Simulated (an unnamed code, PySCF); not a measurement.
# C2HO at 12 levels of theory: results, times and hardware

C2HO (SMILES C#C[O-]) has 4 atoms, and is taken here with a charge of −1 and with spin multiplicity 1.

Neighbour distances: C–O 1.22 Å, C–C 1.26 Å, C–H 1.08 Å. Single points, run with PySCF 2.14.0 (with in-house routines). Settings: ma-def2-TZVP (111 functions). Hardware for each run: 1 thread of an Arm Neoverse V1.

| Method | Energy (hartree) | Correlation energy (hartree) | HOMO–LUMO gap (eV) | Wall time | Notes |
| --- | --- | --- | --- | --- | --- |
| OPBE | −151.99622 | – | 2.24 | 2.9 s | density fitting |
| PBE-D3(BJ) | −151.90213 | – | 2.44 | 3.1 s | density fitting |
| r²SCAN-D3(BJ) | −151.98813 | – | 3.08 | 5.2 s | density fitting |
| HF | −151.18181 | – | 7.52 | 0.36 s | density fitting |
| B3LYP-D3(BJ) | −152.07838 | – | 3.56 | 1.2 s | density fitting |
| HSE06 | −151.90734 | – | 3.29 | 3.3 s | density fitting |
| PBE0-D3(BJ) | −151.89398 | – | 3.93 | 1.2 s | density fitting |
| MP2 | −151.73478 | −0.55289 | – | 2.0 s | 3 frozen orbitals |
| CCSD(T) | −151.76292 | −0.58103 | – | 42 s | 3 frozen orbitals |

On like hardware and at like settings, HSE06 took about 1.1 times as long as PBE-D3(BJ). No ratio to PBE-D3(BJ) is drawn for the other higher levels, because of different settings or a very short run. The highest filled level lies above zero in at least one run, where the extra charge is then held only by the finite basis. MP2 gives 95 % of the correlation energy of CCSD(T).

Another geometry was used too. Neighbour distances: C–O 1.22 Å, C–C 1.26 Å, C–H 1.07 Å. Single points, run with the unnamed code. Settings: def2-TZVPPD (131 functions). Each run used 2 threads of an Arm Neoverse V2.

| Method | Energy (hartree) | Correlation energy (hartree) | Notes |
| --- | --- | --- | --- |
| PBE-D4 | −151.90110 | – |  |
| r²SCAN-D4 | −151.98790 | – |  |
| ωB97M-V | −152.01908 | – |  |
| CCSD(T) | −151.76832 | −0.58640 | 3 frozen orbitals |

The CCSD(T)/def2-TZVPPD run was launched with `dft run in.yaml --threads 2 --pin off --events-out ev --progress --plain --max-ram 4352MiB`.

Times are wall-clock times, each measured once on a shared host, where other jobs can slow it. The results hold for the settings shown, and need not be converged.
